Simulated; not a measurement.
# How long does HSE06 take for CuGa31As32?

The system is a supercell of composition CuGa31As32 with a charge of −1 per cell. A run at the HSE06 level (64 atoms, 1×1×1 shifted k mesh) needed 1.7 min, on one NVIDIA H100 GPU and 11 threads of an AMD EPYC 7R13 (Zen 3). Every run below took under five minutes.

Cell: 64 atoms, edges of 11.320 Å, angles of 90°, 22.67 Å³ per atom. Single points with forces, populations, fields on a grid and analysis of states, run with an electronic-structure code. Settings: a 1×1×1 shifted k mesh; spin-polarised; symmetry off. Each run used one NVIDIA H100 GPU and 11 threads of an AMD EPYC 7R13 (Zen 3).
- r²SCAN (plane waves to 500 eV with PAW): 13 s; gap 0.10 eV, largest force 0.232 eV/Å, net moment 1.00 μB
- HSE06 (plane waves to 420 eV with PAW): 1.7 min; largest force 0.373 eV/Å

No ratio is drawn from the two times, since the runs differ in settings. At one k point in this cell, the results of HSE06 may be off.

The HSE06 run was launched with `dft run in.yaml --threads 11 --pin off --max-ram 112100MiB --runs-dir r --events-out ev --progress --plain --backend cuda --devices 0, --max-vram 75GiB`.

Each time is the wall time of a single run on a host shared with other jobs, which makes it rough. Other jobs may have used the GPU too. The program was a development build of December 2026, and later builds may differ in speed. With spin, its times can include a search for a lower state. Gaps lie between the cell's highest filled and lowest empty level on the k mesh. Results belong to these settings; their convergence is not shown here.
